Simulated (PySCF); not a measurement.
# C2H3NS2 at 2 levels of theory: results, times and hardware

C2H3NS2 (SMILES C=S.N=C=S) has 8 atoms, and is taken here as neutral and with spin multiplicity 1. An NMR calculation at the PBE0/pcSseg-2 level (236 basis functions) finished in 18 s in PySCF, on 1 thread of an AMD EPYC 9R45 (Zen 5).

Neighbour distances: C–S 1.58 to 1.61 Å, C–N 1.19 Å, N–H 1.03 Å, C–H 1.10 Å. No bond of normal length joins CHNS and CH2S, which come within 2.26 Å. TDDFT calculation with polarisability, run with PySCF 2.14.0 (with in-house routines). Settings: def2-SVPD (138 functions); density fitting. CAM-B3LYP (6 singlets and 2 triplets) took 7.2 s on 1 thread of an AMD EPYC 9R45 (Zen 5). Result: lowest singlet excitation 2.48 eV, HOMO–LUMO gap 6.48 eV.

The geometry is the same as above. NMR calculation with field gradients and a triplet excitation, run with PySCF 2.14.0 (with in-house routines). Settings: pcSseg-2 (236 functions); density fitting. PBE0 took 18 s on 1 thread of an AMD EPYC 9R45 (Zen 5). Result: mean C shielding −28.7 ppm, mean H shielding 20.83 ppm, HOMO–LUMO gap 3.98 eV.

Times are wall-clock times, each measured once on a shared host, where other jobs can slow it. The results hold for the settings shown, and need not be converged.
